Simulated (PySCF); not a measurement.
# What PBE and B3LYP cost for C10H9FO3

C10H9FO3 (SMILES COC(=O)CC(=O)c1ccccc1F) has 23 atoms, and is taken here as neutral and with spin multiplicity 1. An NMR calculation at the B3LYP/pcSseg-1 level (283 basis functions) finished in 98 s in PySCF, on 1 thread of an Intel Xeon Platinum 8375C (Ice Lake). Every run below took under five minutes.

Neighbour distances: C–F 1.35 Å, C–O 1.20 to 1.42 Å, C–C 1.38 to 1.52 Å, C–H 1.08 to 1.09 Å. NMR calculations, computed with PySCF 2.14.0 (with in-house routines). Settings: pcSseg-1 (283 functions); density fitting. Each one ran with 1 thread of an Intel Xeon Platinum 8375C (Ice Lake).
- PBE: 2.1 min; mean C shielding 52.6 ppm, mean H shielding 26.10 ppm, HOMO–LUMO gap 3.35 eV
- B3LYP: 98 s; mean C shielding 49.3 ppm, mean H shielding 26.29 ppm, HOMO–LUMO gap 5.31 eV
- PBE0 (also fields on a grid): 1.8 min; mean C shielding 55.3 ppm, mean H shielding 26.11 ppm, HOMO–LUMO gap 5.71 eV

At the same numerical settings on the same kind of machine, B3LYP took about 0.77 times as long as PBE. A ratio under one can come from fewer iterations or a quieter host. No ratio to PBE is drawn for PBE0, since the runs differ in settings.

Each time is the wall time of a single run on a host shared with other jobs, which makes it rough. Results belong to these settings; their convergence is not shown here.
